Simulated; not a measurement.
# RbBr2 at 3 levels of theory: results, times and hardware

RbBr2 has 3 atoms, and is taken here with a charge of +1 and with spin multiplicity 1. A run at the PBE0-D4/def2-TZVP level (129 basis functions) took 0.60 s, on 4 threads of an AMD EPYC 9R45 (Zen 5). Every run below took under ten seconds.

Neighbour distances: Rb–Br 3.20 Å, Br–Br 2.96 Å. Single points, run with an electronic-structure code. Settings: def2-TZVP (129 functions); core potential. Each run used 4 threads of an AMD EPYC 9R45 (Zen 5).
- PBE-D4 (no search from other starts; started from an earlier run): 0.45 s; energy −5171.41916 hartree, HOMO–LUMO gap 0.39 eV
- r²SCAN-D4 (no search from other starts; started from an earlier run): 0.80 s; energy −5172.16939 hartree, HOMO–LUMO gap 0.59 eV
- PBE0-D4: 0.60 s; energy −5171.58423 hartree, HOMO–LUMO gap 2.45 eV

No ratio to PBE-D4 is drawn for r²SCAN-D4 or PBE0-D4, because of different settings or a start from an earlier run.

The PBE0-D4 run was launched with `dft run in.yaml --threads 4 --pin off --events-out ev --progress --plain --max-ram 3916MiB`.

Times are wall-clock times, each measured once on a host shared with other jobs, which makes it rough. The times of the program are those of a development build of December 2026. Unless noted, its times include a search for a lower state from other starts. Results belong to these settings; their convergence is not shown here.
